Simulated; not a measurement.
# How long does HSE06 take for NaCd47Se48?

The system is a supercell of composition NaCd47Se48 with a charge of −1 per cell. A run at the HSE06 level (96 atoms, 1×1×1 shifted k mesh) finished in 4.6 min, on one NVIDIA GB300 GPU and 8 threads of an Arm Neoverse V2. Every run below took under five minutes.

Cell: 96 atoms, edges of 12.907, 14.903 and 14.042 Å, angles of 90°, 28.13 Å³ per atom. Single point with forces, populations and analysis of states, run with an electronic-structure code. Settings: plane waves to 420 eV with PAW; a 1×1×1 shifted k mesh; no spin polarisation; symmetry off. HSE06 took 4.6 min on one NVIDIA GB300 GPU and 8 threads of an Arm Neoverse V2. Result: gap 2.56 eV, largest force 0.068 eV/Å.

Starting cell: 96 atoms, edges of 12.907, 14.903 and 14.042 Å, angles of 90°, 28.13 Å³ per atom. Its atoms' positions may differ from those above. Relaxation of the atoms, run with an electronic-structure code. Further output: populations. Settings: plane waves to 420 eV with PAW; a 1×1×1 shifted k mesh; no spin polarisation; symmetry off. PBEsol took 18 s on one NVIDIA GB300 GPU and 8 threads of an Arm Neoverse V2. Result: gap 1.59 eV.

The HSE06 run was launched with `dft run in.yaml --threads 8 --pin off --max-ram 118750MiB --runs-dir r --events-out ev --progress --plain --backend cuda --devices 0,`.

Each time is the wall time of a single run on a host shared with other jobs, which makes it rough. Other jobs may have used the GPU too. The program was a development build of December 2026, and later builds may differ in speed. Gaps lie between the cell's highest filled and lowest empty level on the k mesh. Results belong to these settings; their convergence is not shown here.
